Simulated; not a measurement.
Si3H6 at 6 levels of theory: results, times and hardware

Si3H6 has 9 atoms, and is taken here as neutral and with spin multiplicity 1. A run at the CCSD(T)/def2-TZVPP level (210 basis functions) finished in 35 s, on 2 threads of an Intel Xeon Platinum 8488C (Sapphire Rapids). Every run below took under a minute.

Neighbour distances: Si–Si 2.18 to 2.23 Å, Si–H 1.48 to 1.77 Å, H–H 0.75 Å. No bond of normal length joins Si3H4 and H2, which come within 3.23 Å. Single points, run with an electronic-structure code. Settings: def2-TZVPP (210 functions). Each run used 2 threads of an Intel Xeon Platinum 8488C (Sapphire Rapids).

Method     Energy (hartree)  Correlation energy (hartree)  HOMO–LUMO gap (eV)  Wall time  Notes
PBE-D4     −871.54293        –                             –                   1.8 s
r²SCAN-D4  −871.90456        –                             –                   3.2 s
B3LYP-D4   −872.06594        –                             –                   2.6 s
PBE0-D4    −871.62213        –                             4.25                2.6 s
ωB97M-V    −871.89866        –                             –                   7.0 s
CCSD(T)    −870.63710        −0.46760                      –                   35 s       15 frozen orbitals

With matching settings and hardware, r²SCAN-D4 took about 1.8 times as long as PBE-D4, ωB97M-V about 3.9 times and CCSD(T) about 19 times.

The CCSD(T) run was launched with:
    dft run in.yaml --threads 2 --pin off --events-out ev --progress --plain --max-ram 4352MiB

Each time is the wall time of a single run on a host shared with other jobs, which makes it rough. The program was a development build of December 2026, and later builds may differ in speed. Unless noted, its times include a search for a lower state from other starts. Results belong to these settings; their convergence is not shown here.
